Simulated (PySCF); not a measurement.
# Timings for C3H11ClSi2: revPBE and BHandHLYP

C3H11ClSi2 (SMILES CC[SiH]([SiH3])CCl) has 17 atoms, and is taken here as neutral and with spin multiplicity 1. An NMR calculation at the BHandHLYP/pcSseg-1 level (178 basis functions) finished in 22 s in PySCF, on 1 thread of an Arm Neoverse V1.

Neighbour distances include: Si–Si 2.33 Å, C–Cl 1.82 Å, Si–C 1.93 to 1.94 Å, C–C 1.55 Å. NMR calculations, computed with PySCF 2.14.0 (with in-house routines). Settings: density fitting. Each one ran with 1 thread of an Arm Neoverse V1.
- revPBE (def2-SVP, 151 functions): 23 s; mean C shielding 170.8 ppm, mean H shielding 29.34 ppm, HOMO–LUMO gap 5.63 eV
- BHandHLYP (pcSseg-1, 178 functions; continuum solvent, methanol): 22 s; mean C shielding 164.4 ppm, mean H shielding 29.37 ppm, HOMO–LUMO gap 9.79 eV

No ratio is drawn from the two times, since the runs differ in settings.

Each time is the wall time of a single run on a shared host, where other jobs can slow it. Results belong to these settings; their convergence is not shown here.
